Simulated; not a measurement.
C10H14Br2O4Zr: results and run times by method

C10H14Br2O4Zr has 31 atoms, and is taken here as neutral and with spin multiplicity 3, which need not be its ground state. A run at the B2GP-PLYP/def2-SVP level (361 basis functions) finished in 45 s, on one NVIDIA H100 GPU and 2 threads of an AMD EPYC 7R13 (Zen 3). Every run below took under a minute.

Neighbour distances include: Zr–Br 2.56 Å, Zr–O 2.10 to 2.18 Å, C–O 1.28 to 1.29 Å, C–C 1.41 to 1.51 Å. Single points, computed with an electronic-structure code. Settings: unrestricted; no search from other starts; density fitting; core potential. Each run used one NVIDIA H100 GPU and 2 threads of an AMD EPYC 7R13 (Zen 3).

Method     Basis                      Energy (hartree)  Wall time  Notes
PBE-D4     def2-TZVP (654 functions)  −5884.74013       23 s       started from an earlier run
r²SCAN-D4  def2-TZVP (654 functions)  −5885.93001       17 s       started from an earlier run
PBE0-D4    def2-TZVP (654 functions)  −5884.91037       18 s
B2GP-PLYP  def2-SVP (361 functions)   −5932.48317       45 s       32 frozen orbitals; scalar-relativistic; also forces

No ratio to PBE-D4/def2-TZVP is drawn for r²SCAN-D4/def2-TZVP, PBE0-D4/def2-TZVP or B2GP-PLYP/def2-SVP, because of different settings or a start from an earlier run.

The B2GP-PLYP/def2-SVP run was launched with:
    dft run in.yaml --threads 2 --pin off --events-out ev --progress --plain --max-ram 32768MiB --backend cuda --devices 0, --max-vram 18GiB

Times are wall-clock times, each measured once on a host shared with other jobs, which makes it rough. Other jobs may have used the GPU too. The times of the program are those of a development build of December 2026. Results belong to these settings; their convergence is not shown here.
